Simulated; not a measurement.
# The cost of calculations on C4H3FN2S

C4H3FN2S (SMILES FC=Cc1ncns1) has 11 atoms, and is taken here as neutral and with spin multiplicity 1. A run at the CCSD(T)/def2-SVP level (131 basis functions) finished in 20 s, on 4 threads of an Arm Neoverse V2. Every run below took under a minute.

Neighbour distances include: N–S 1.68 Å, C–S 1.76 Å, C–F 1.33 Å, C–N 1.33 to 1.36 Å. Single points, run with an electronic-structure code. Hardware for each run: 4 threads of an Arm Neoverse V2.

| Method | Basis | Energy (hartree) | Correlation energy (hartree) | Wall time | Notes |
| --- | --- | --- | --- | --- | --- |
| MP2 | def2-TZVPP (301 functions) | −760.63144 | −1.44021 | 6.6 s | 12 frozen orbitals |
| CCSD(T) | def2-SVP (131 functions) | −759.85650 | −1.23600 | 20 s | 12 frozen orbitals |

No ratio is drawn from the two times, since the runs differ in settings.

Another geometry was used too. Neighbour distances include: N–S 1.63 Å, C–S 1.76 Å, C–F 1.33 Å, C–N 1.30 to 1.34 Å. Single point, computed with an electronic-structure code. Settings: def2-SVP (131 functions); no search from other starts. r²SCAN-D4 took 1.7 s on 4 threads of an Arm Neoverse V2. Result: energy −761.11962 hartree.

The CCSD(T)/def2-SVP run was launched with `dft run input.yaml --threads 4 --pin off --max-ram 7830MiB --events-out events.jsonl --progress --plain --runs-dir runs`.

Times are wall-clock times, each measured once on a shared host, where other jobs can slow it. The times of the program are those of a development build of December 2026. Unless noted, its times include a search for a lower state from other starts. The results hold for the settings shown, and need not be converged.
